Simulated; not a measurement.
# CH4OTe at 6 levels of theory: results, times and hardware

CH4OTe has 7 atoms, and is taken here as neutral and with spin multiplicity 1. A run at the CCSD(T)/def2-TZVPP level (168 basis functions) needed 21 s, on 2 threads of an Intel Xeon 6975P-C (Granite Rapids). Every run below took under a minute.

Neighbour distances: C–Te 1.98 Å, Te–H 1.69 Å, O–H 0.96 to 0.98 Å, C–H 1.10 Å. No bond of normal length joins H2O and CH2Te, which come within 2.04 Å. Single points, computed with an electronic-structure code. Settings: def2-TZVPP (168 functions); core potential. Each one ran with 2 threads of an Intel Xeon 6975P-C (Granite Rapids).
- PBE-D4: 0.90 s; energy −383.55447 hartree
- r²SCAN-D4: 1.5 s; energy −383.73049 hartree
- B3LYP-D4: 1.2 s; energy −383.79243 hartree
- PBE0-D4: 1.2 s; energy −383.56844 hartree, HOMO–LUMO gap 4.27 eV
- ωB97M-V: 3.2 s; energy −383.60719 hartree
- CCSD(T) (6 frozen orbitals): 21 s; energy −382.89851 hartree, correlation energy −0.91599 hartree

At the same numerical settings on the same kind of machine, ωB97M-V took about 2.2 times as long as r²SCAN-D4, and CCSD(T) about 14 times.

The CCSD(T) run was launched with `dft run in.yaml --threads 2 --pin off --events-out ev --progress --plain --max-ram 4352MiB`.

Times are wall-clock times, each measured once on a shared host, where other jobs can slow it. The times of the program are those of a development build of December 2026. Unless noted, its times include a search for a lower state from other starts. The results hold for the settings shown, and need not be converged.
